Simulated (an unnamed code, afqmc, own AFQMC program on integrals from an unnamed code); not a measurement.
# TaO2 at 13 levels of theory: results, times and hardware

TaO2 has 3 atoms, and is taken here as neutral and with spin multiplicity 4, which need not be its ground state. A run at the CCSDT(Q)/def2-SVP level (60 basis functions) took 43 s in the unnamed code, on one NVIDIA H100 GPU and 1 thread of an AMD EPYC 7R13 (Zen 3).

Neighbour distances: Ta–O 1.79 Å. Single points, computed with the unnamed code. Settings: unrestricted; no search from other starts; core potential; started from an earlier run. Each run used 4 threads of an Arm Neoverse V1.

| Method | Basis | Energy (hartree) | Correlation energy (hartree) | Wall time | Notes |
| --- | --- | --- | --- | --- | --- |
| BLYP-D4 | def2-TZVP (102 functions) | −207.46638 | – | 1.1 s |  |
| PBE-D4 | def2-TZVP (102 functions) | −207.36591 | – | 1.1 s |  |
| r²SCAN-D4 | def2-TZVP (102 functions) | −207.43801 | – | 4.8 s |  |
| CAM-B3LYP-D4 | def2-TZVP (102 functions) | −207.36542 | – | 2.9 s |  |
| HSE06-D4 | def2-TZVP (102 functions) | −207.28785 | – | 2.7 s |  |
| r²SCAN0-D4 | def2-TZVP (102 functions) | −207.34389 | – | 5.5 s |  |
| MP2 | def2-TZVP (102 functions) | −206.86636 | −0.72886 | 1.0 s | 2 frozen orbitals |
| RPA@PBE | def2-TZVP (102 functions) | −207.20660 | −1.15125 | 1.6 s | 2 frozen orbitals |
| CCSD(T) | def2-TZVPP (118 functions) | −206.97322 | −0.82622 | 16 s | 2 frozen orbitals |

No ratio to PBE-D4/def2-TZVP is drawn for the higher levels, because of different settings or a start from an earlier run. ⟨S²⟩ of the unrestricted determinant reaches 3.97, against 3.75 for a pure spin state. The T1 diagnostic reaches 0.068, so coupled cluster is less dependable here than usual.

Neighbour distances: Ta–O 1.79 Å. The geometry need not be a minimum. Single points, run with the unnamed code. Settings: def2-SVP (60 functions); unrestricted; core potential.

| Method | Energy (hartree) | Correlation energy (hartree) | Wall time | Hardware | Notes |
| --- | --- | --- | --- | --- | --- |
| PBE | −207.12807 | – | 16 s | 1 thread, AMD EPYC 7R13 (Zen 3) |  |
| B2PLYP | −206.91598 | – | 13 s | 1 thread, AMD EPYC 7R13 (Zen 3) | 6 frozen orbitals |
| CCSDT(Q) | −206.38305 | −0.50837 | 43 s | 1 × NVIDIA H100 + 1 thread, AMD EPYC 7R13 (Zen 3) | 6 frozen orbitals |

No ratio to PBE is drawn for B2PLYP or CCSDT(Q), because of different hardware or searches for a lower state. ⟨S²⟩ of the unrestricted determinant reaches 4.01, against 3.75 for a pure spin state. The T1 diagnostic reaches 0.066, so coupled cluster is less dependable here than usual.

Another geometry was used too. Neighbour distances: Ta–O 1.79 to 2.92 Å. The geometry need not be a minimum. Single point, computed with afqmc (an in-house AFQMC program). Settings: def2-SVP (60 functions); unrestricted; 17 correlated electrons; integrals made beforehand. AFQMC/CISD (phaseless, with the CISD trial state; statistical error 0.45 millihartree), on one NVIDIA H100 GPU and 2 threads of an AMD EPYC 7R13 (Zen 3). Result: energy −206.31239 hartree.

The CCSDT(Q)/def2-SVP run was launched with `dft run in.yaml --threads 1 --pin off --events-out ev --progress --plain --max-ram 16896MiB --backend cuda --devices 0, --max-vram 18GiB`.

Each time is the wall time of a single run on a host shared with other jobs, which makes it rough. Other jobs may have used the GPU too. The unnamed code was a development build of December 2026, and later builds may differ in speed. Unless noted, its times include a search for a lower state from other starts. Results belong to these settings; their convergence is not shown here.
